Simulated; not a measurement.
# Timings for SiNH2: PBE, CCSDT(Q) and more

SiNH2 has 4 atoms, and is taken here with a charge of +1 and with spin multiplicity 1. A run at the CCSDT(Q)/cc-pVTZ level (92 basis functions) needed 12 s, on one NVIDIA H100 GPU and 2 threads of an AMD EPYC 7R13 (Zen 3). Every run below took under a minute.

Neighbour distances: Si–N 1.59 Å, Si–H 1.51 Å, N–H 1.01 Å. Single points, computed with an electronic-structure code. Settings: cc-pVTZ (92 functions).

| Method | Energy (hartree) | Correlation energy (hartree) | Wall time | Hardware | Notes |
| --- | --- | --- | --- | --- | --- |
| LDA | −343.46575 | – | 1.3 s | 1 thread, AMD EPYC 7R13 (Zen 3) | unrestricted |
| PBE | −344.87075 | – | 3.4 s | 1 thread, AMD EPYC 7R13 (Zen 3) | unrestricted |
| r²SCAN | −345.01977 | – | 8.0 s | 1 thread, AMD EPYC 7R13 (Zen 3) | unrestricted |
| HF | −344.21929 | – | 4.5 s | 1 thread, AMD EPYC 7R13 (Zen 3) | unrestricted |
| B3LYP | −345.09905 | – | 5.5 s | 1 thread, AMD EPYC 7R13 (Zen 3) | unrestricted |
| PBE0 | −344.88510 | – | 6.5 s | 1 thread, AMD EPYC 7R13 (Zen 3) | unrestricted |
| ωB97M-V | −345.03359 | – | 19 s | 1 thread, AMD EPYC 7R13 (Zen 3) | unrestricted |
| B2PLYP | −344.91066 | – | 9.5 s | 1 thread, AMD EPYC 7R13 (Zen 3) | 6 frozen orbitals; unrestricted |
| RPA@PBE | −344.68670 | −0.53841 | 5.5 s | 1 thread, AMD EPYC 7R13 (Zen 3) | 6 frozen orbitals; unrestricted |
| CCSD(T) | −344.52945 | −0.31015 | 16 s | 1 × NVIDIA H100 + 2 threads, AMD EPYC 7R13 (Zen 3) | 6 frozen orbitals; unrestricted |
| CCSDT(Q) | −344.53821 | −0.36172 | 12 s | 1 × NVIDIA H100 + 2 threads, AMD EPYC 7R13 (Zen 3) | 6 frozen orbitals |

No ratio to PBE is drawn for the higher levels, because of different hardware or settings or searches for a lower state. ⟨S²⟩ of the unrestricted determinant reaches 0.86, against 0.00 for a pure spin state. The T1 diagnostic reaches 0.098, so coupled cluster is less dependable here than usual. A busy host probably lengthened the run of PBE0.

The CCSDT(Q) run was launched with `dft run in.yaml --threads 2 --pin off --events-out ev --progress --plain --max-ram 16896MiB --backend cuda --devices 0, --max-vram 18GiB`.

Times are wall-clock times, each measured once on a host shared with other jobs, which makes it rough. Other jobs may have used the GPU too. The program was a development build of December 2026, and later builds may differ in speed. Unless noted, its times include a search for a lower state from other starts. Results belong to these settings; their convergence is not shown here.
